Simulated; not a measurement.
# InBGeH4Cl: results and run times by method

InBGeH4Cl has 8 atoms, and is taken here with a charge of +1 and with spin multiplicity 1. A run at the r²SCAN-D4/def2-SVP level (110 basis functions) finished in 1.2 s, on 2 threads of an Intel Xeon 6975P-C (Granite Rapids).

Neighbour distances include: In–Ge 2.97 Å, In–Cl 2.76 Å, B–Cl 1.69 Å, Ge–H 1.63 to 1.64 Å. Single points, computed with an electronic-structure code. Hardware for each run: 2 threads of an Intel Xeon 6975P-C (Granite Rapids).

| Method | Basis | Energy (hartree) | HOMO–LUMO gap (eV) | Wall time | Notes |
| --- | --- | --- | --- | --- | --- |
| r²SCAN-D4 | def2-SVP (110 functions) | −2753.90302 | 1.95 | 1.2 s | no search from other starts; core potential |
| HF | STO-3G (63 functions) | −8215.68033 | – | 0.50 s |  |

No cost ratio is given, since the runs differ in settings.

The r²SCAN-D4/def2-SVP run was launched with `dft run input.yaml --threads 2 --pin off --max-ram 4350MiB --events-out events.jsonl --progress --plain --runs-dir runs`.

Each time is the wall time of a single run on a shared host, where other jobs can slow it. The times of the program are those of a development build of December 2026. Unless noted, its times include a search for a lower state from other starts. Results belong to these settings; their convergence is not shown here.
